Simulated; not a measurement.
# The cost of calculations on AlSi2HO

AlSi2HO has 5 atoms, and is taken here as neutral and with spin multiplicity 1. A run at the r²SCAN-D4/def2-SVP level (73 basis functions) needed 1.1 s, on 1 thread of an Intel Xeon 6975P-C (Granite Rapids). Every run below took under ten seconds.

Neighbour distances: Al–Si 2.36 to 2.37 Å, Si–O 1.63 Å, Al–O 1.86 Å, Si–H 1.56 Å. Single points, computed with an electronic-structure code. Hardware for each run: 1 thread of an Intel Xeon 6975P-C (Granite Rapids).
- r²SCAN-D4 (def2-SVP, 73 functions; no search from other starts): 1.1 s; energy −896.73990 hartree, HOMO–LUMO gap 0.85 eV
- HF (STO-3G, 33 functions): 0.18 s; energy −884.48974 hartree

No cost ratio is given, since the runs differ in settings.

The r²SCAN-D4/def2-SVP run was launched with `dft run input.yaml --threads 1 --pin off --max-ram 2610MiB --events-out events.jsonl --progress --plain --runs-dir runs`.

Each time is the wall time of a single run on a host shared with other jobs, which makes it rough. The times of the program are those of a development build of December 2026. Unless noted, its times include a search for a lower state from other starts. The results hold for the settings shown, and need not be converged.
